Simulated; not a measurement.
CH6B2Si: results and run times by method

CH6B2Si has 10 atoms, and is taken here as neutral and with spin multiplicity 1. A run at the r²SCAN-D4/def2-SVP level (90 basis functions) finished in 5.7 s, on 1 thread of an AMD EPYC (Zen 3).

Neighbour distances include: B–Si 1.90 to 2.03 Å, B–C 1.54 to 1.69 Å, Si–H 1.48 Å, C–H 1.09 Å. Single points, computed with an electronic-structure code. Each run used 1 thread of an AMD EPYC (Zen 3).

Method     Basis                    Energy (hartree)  Wall time  Notes
r²SCAN-D4  def2-SVP (90 functions)  −380.54309        5.7 s      no search from other starts
HF         STO-3G (30 functions)    −375.12298        0.89 s

No ratio is drawn from the two times, since the runs differ in settings.

The r²SCAN-D4/def2-SVP run was launched with:
    dft run input.yaml --threads 1 --pin off --max-ram 2610MiB --events-out events.jsonl --progress --plain --runs-dir runs

Times are wall-clock times, each measured once on a shared host, where other jobs can slow it. The program was a development build of December 2026, and later builds may differ in speed. Unless noted, its times include a search for a lower state from other starts. Results belong to these settings; their convergence is not shown here.
